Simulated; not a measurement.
# How long does B3LYP take for AlHF3?

AlHF3 has 5 atoms, and is taken here as neutral and with spin multiplicity 2. A geometry optimisation at the B3LYP-D4/def2-SVP level (65 basis functions) finished in 2.8 min, on 1 thread of an Arm Neoverse N1. Every run below took under five minutes.

Neighbour distances at the start: Al–F 1.67 Å, F–H 0.93 Å. No bond of normal length joins AlF2 and HF, which come within 2.89 Å. Geometry optimisation, run with an electronic-structure code. Settings: def2-SVP (65 functions); unrestricted. B3LYP-D4 took 2.8 min on 1 thread of an Arm Neoverse N1. Result: energy −542.38262 hartree, dipole 2.03 D.

Neighbour distances at the start: Al–F 1.66 Å, F–H 0.91 Å. No bond of normal length joins AlF2 and HF, which come within 2.90 Å. Geometry optimisation, run with an electronic-structure code. Settings: def2-SVP (65 functions); unrestricted. HF took 6.7 s on 1 thread of an Arm Neoverse V1. Result: energy −540.60538 hartree, dipole 4.66 D.

The B3LYP-D4 run was launched with `dft run input.yaml --threads 1 --pin off --max-ram 2048MiB --backend cpu --events-out ev --progress --plain --runs-dir out`.

Each time is the wall time of a single run on a shared host, where other jobs can slow it. The program was a development build of December 2026, and later builds may differ in speed. Unless noted, its times include a search for a lower state from other starts. The results hold for the settings shown, and need not be converged.
